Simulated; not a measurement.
# The cost of calculations on NaNHSeF

NaNHSeF has 5 atoms, and is taken here as neutral and with spin multiplicity 3, which need not be its ground state. A run at the PBE0/def2-TZVPD level (178 basis functions) needed 22 s, on 1 thread of an Arm Neoverse V1. Every run below took under a minute.

Neighbour distances include: Na–Se 2.76 Å, Se–F 2.03 Å, N–Se 1.76 Å, Na–F 2.11 Å. Single point, computed with an electronic-structure code. Settings: def2-TZVPD (178 functions); unrestricted. PBE0 took 22 s on 1 thread of an Arm Neoverse V1. Result: energy −2718.52521 hartree.

Another geometry was used too. Neighbour distances include: Na–Se 2.66 Å, Se–F 2.17 Å, N–Se 1.69 Å, Na–F 1.87 Å. Single point, run with an electronic-structure code. Settings: def2-SVP (80 functions); unrestricted; no search from other starts. r²SCAN-D4 took 6.0 s on 1 thread of an Arm Neoverse V1. Result: energy −2718.41683 hartree.

The PBE0/def2-TZVPD run was launched with `dft run input.yaml --threads 1 --pin off --max-ram 2610MiB --events-out events.jsonl --progress --plain --runs-dir runs`.

Each time is the wall time of a single run on a shared host, where other jobs can slow it. The times of the program are those of a development build of December 2026. Unless noted, its times include a search for a lower state from other starts. Results belong to these settings; their convergence is not shown here.
